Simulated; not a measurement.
# Ga3P3H6 at 3 levels of theory: results, times and hardware

Ga3P3H6 has 12 atoms, and is taken here with a charge of −1 and with spin multiplicity 2. A run at the PBE0-D4/def2-SVP level (180 basis functions) took 13 s, on 4 threads of an Intel Xeon at 2.7 GHz. Every run below took under a minute.

Neighbour distances: Ga–P 2.31 to 2.33 Å, Ga–H 1.57 Å, P–H 1.43 to 1.44 Å. Single points, computed with an electronic-structure code. Settings: def2-SVP (180 functions); unrestricted; no search from other starts. Hardware for each run: 4 threads of an Intel Xeon at 2.7 GHz.

| Method | Energy (hartree) | Wall time | Notes |
| --- | --- | --- | --- |
| PBE-D4 | −6799.95053 | 7.5 s | started from an earlier run |
| BHLYP-D4 | −6801.21286 | 11 s | started from an earlier run |
| PBE0-D4 | −6800.16304 | 13 s |  |

No ratio to PBE-D4 is drawn for BHLYP-D4 or PBE0-D4, because of different settings or a start from an earlier run. The highest filled level lies above zero in at least one run, where the extra charge is then held only by the finite basis.

The PBE0-D4 run was launched with `dft run in.yaml --threads 4 --pin off --events-out ev --progress --plain --max-ram 4787MiB`.

Times are wall-clock times, each measured once on a shared host, where other jobs can slow it. The program was a development build of December 2026, and later builds may differ in speed. The results hold for the settings shown, and need not be converged.
